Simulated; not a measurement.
C3H6ClLi: results and run times by method

C3H6ClLi (SMILES C[C+](C)[Li-][Cl]) has 11 atoms, and is taken here as neutral and with spin multiplicity 1. A run at the CCSD(T)/def2-SVP level (99 basis functions) took 11 s, on 1 thread of an Arm Neoverse V2.

Neighbour distances: Li–Cl 2.19 Å, C–C 1.51 Å, Li–C 1.98 Å, C–H 1.09 to 1.10 Å. Single points, computed with an electronic-structure code. Each run used 1 thread of an Arm Neoverse V2.

Method   Basis                       Energy (hartree)  Correlation energy (hartree)  HOMO–LUMO gap (eV)  Dipole (D)  Wall time  Notes
PBE0     def2-TZVPD (228 functions)  −585.37865        –                             4.92                4.32        12 s       also forces
MP2      def2-TZVPP (238 functions)  −584.83998        −0.74797                      –                   –           7.2 s      8 frozen orbitals
CCSD(T)  def2-SVP (99 functions)     −584.43798        −0.63541                      –                   –           11 s       8 frozen orbitals

No ratio to PBE0/def2-TZVPD is drawn for MP2/def2-TZVPP or CCSD(T)/def2-SVP, since the runs differ in settings.

The CCSD(T)/def2-SVP run was launched with:
    dft run input.yaml --threads 1 --pin off --max-ram 2610MiB --events-out events.jsonl --progress --plain --runs-dir runs

Each time is the wall time of a single run on a shared host, where other jobs can slow it. The program was a development build of December 2026, and later builds may differ in speed. Unless noted, its times include a search for a lower state from other starts. Results belong to these settings; their convergence is not shown here.
